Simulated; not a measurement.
# AlSi46C48: results and run times by method

The system is a supercell of composition AlSi46C48 with a charge of −1 per cell. A run at the HSE06 level (95 atoms, 1×1×1 shifted k mesh) finished in 8.1 min, on 7 threads of an Arm Neoverse V2. Every run below took under ten minutes.

Starting cell: 95 atoms, edges of 9.234, 10.663 and 10.076 Å, angles of 90°, 10.44 Å³ per atom. Relaxation of the atoms, computed with an electronic-structure code. Further output: populations. Settings: plane waves to 420 eV with PAW; a 1×1×1 shifted k mesh; no spin polarisation; symmetry off. PBEsol took 79 s on 7 threads of an Arm Neoverse V2. Result: gap 0.16 eV.

Cell: 95 atoms, edges of 9.234, 10.663 and 10.076 Å, angles of 90°, 10.44 Å³ per atom. Its atoms' positions may differ from those above. Single point with forces, populations and analysis of states, run with an electronic-structure code. Settings: plane waves to 420 eV with PAW; a 1×1×1 shifted k mesh; no spin polarisation; symmetry off. HSE06 took 8.1 min on 7 threads of an Arm Neoverse V2. Result: largest force 0.371 eV/Å.

At one k point in this cell, the results of HSE06 may be off.

The HSE06 run was launched with `dft run in.yaml --threads 7 --pin off --max-ram 13300MiB --runs-dir r --events-out ev --progress --plain`.

Times are wall-clock times, each measured once on a host shared with other jobs, which makes it rough. The times of the program are those of a development build of December 2026. Gaps lie between the cell's highest filled and lowest empty level on the k mesh. The results hold for the settings shown, and need not be converged.
